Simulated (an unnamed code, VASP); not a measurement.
# Timings for Li2MgGeSe4: r²SCAN

The system is a crystal of composition Li2MgGeSe4. A relaxation of cell and atoms at the r²SCAN+rVV10 level (8 atoms, 6×6×6 k mesh) finished in 88 s in the unnamed code, on 2 threads of an AMD EPYC 7R13 (Zen 3).

Starting cell: 8 atoms, space group I-4, edges of 6.918 Å, angles of 129.5°, 129.5° and 74.2°, 24.04 Å³ per atom. Relaxation of cell and atoms, run with the unnamed code. Settings: plane waves to 500 eV with PAW; a 6×6×6 k mesh; no spin polarisation. r²SCAN+rVV10 took 88 s on 2 threads of an AMD EPYC 7R13 (Zen 3). Result: relaxed volume 24.04 Å³/atom, gap 2.44 eV.

Another cell: 16 atoms, space group I-4, edges of 6.913, 6.913 and 13.826 Å, angles of 129.4°, 129.4° and 74.4°, 24.05 Å³ per atom. Single point with forces and stress, computed with VASP 6.6.1. Settings: plane waves to 750 eV with PAW (Ge_d, Li_sv, Mg, Se); a 4×4×4 k mesh; no spin polarisation; PBEsol. Result: gap 1.99 eV, pressure 0.0 GPa, largest force 0.010 eV/Å.

The r²SCAN+rVV10 run was launched with `dft run input.yaml --threads 2 --pin off --max-ram 20275MiB --backend cpu --events-out ev --progress --plain --runs-dir out`.

Times are wall-clock times, each measured once on a shared host, where other jobs can slow it. The times of the unnamed code are those of a development build of December 2026. Gaps are read on the k mesh, which can miss the band edges. Results belong to these settings; their convergence is not shown here.
